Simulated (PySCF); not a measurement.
# C5H15Ge2N: results and run times by method

C5H15Ge2N (SMILES [CH3][GeH2][GeH2][N]1CCCC1) has 23 atoms, and is taken here as neutral and with spin multiplicity 1. A run at the PBE0/def2-SVP level (223 basis functions) finished in 27 s in PySCF, on 1 thread of an Intel Xeon Platinum 8375C (Ice Lake). Every run below took under a minute.

Neighbour distances include: Ge–Ge 2.42 Å, Ge–N 1.84 Å, Ge–C 1.97 Å, C–N 1.45 Å. NMR calculation, computed with PySCF 2.14.0 (with in-house routines). Settings: 6-31G* (178 functions); density fitting. mPW1PW91 took 51 s on 1 thread of an Intel Xeon Platinum 8375C (Ice Lake). Result: mean C shielding 164.5 ppm, mean H shielding 29.96 ppm, HOMO–LUMO gap 6.25 eV.

The geometry is the same as above. Single point, run with PySCF 2.14.0 (with in-house routines). Settings: def2-SVP (223 functions); density fitting. PBE0 took 27 s on 1 thread of an Intel Xeon Platinum 8375C (Ice Lake). Result: energy −4406.78484 hartree, HOMO–LUMO gap 6.25 eV, dipole 0.86 D.

Times are wall-clock times, each measured once on a shared host, where other jobs can slow it. The results hold for the settings shown, and need not be converged.
